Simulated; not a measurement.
# Al2SiNH7 at 2 levels of theory: results, times and hardware

Al2SiNH7 (SMILES [AlH2][NH][AlH][SiH3]) has 11 atoms, and is taken here as neutral and with spin multiplicity 1. A run at the r²SCAN-D4/def2-SVP level (103 basis functions) needed 0.98 s, on 2 threads of an Intel Xeon 6975P-C (Granite Rapids).

Neighbour distances include: Al–Si 2.41 Å, Al–N 1.80 to 1.82 Å, Si–H 1.48 Å, Al–H 1.54 to 1.57 Å. Single points, run with an electronic-structure code. Each one ran with 2 threads of an Intel Xeon 6975P-C (Granite Rapids).
- r²SCAN-D4 (def2-SVP, 103 functions; no search from other starts): 0.98 s; energy −832.93239 hartree, HOMO–LUMO gap 4.45 eV
- HF (STO-3G, 39 functions): 0.14 s; energy −821.48771 hartree

No cost ratio is given, since the runs differ in settings.

The r²SCAN-D4/def2-SVP run was launched with `dft run input.yaml --threads 2 --pin off --max-ram 4350MiB --events-out events.jsonl --progress --plain --runs-dir runs`.

Each time is the wall time of a single run on a shared host, where other jobs can slow it. The program was a development build of December 2026, and later builds may differ in speed. Unless noted, its times include a search for a lower state from other starts. The results hold for the settings shown, and need not be converged.
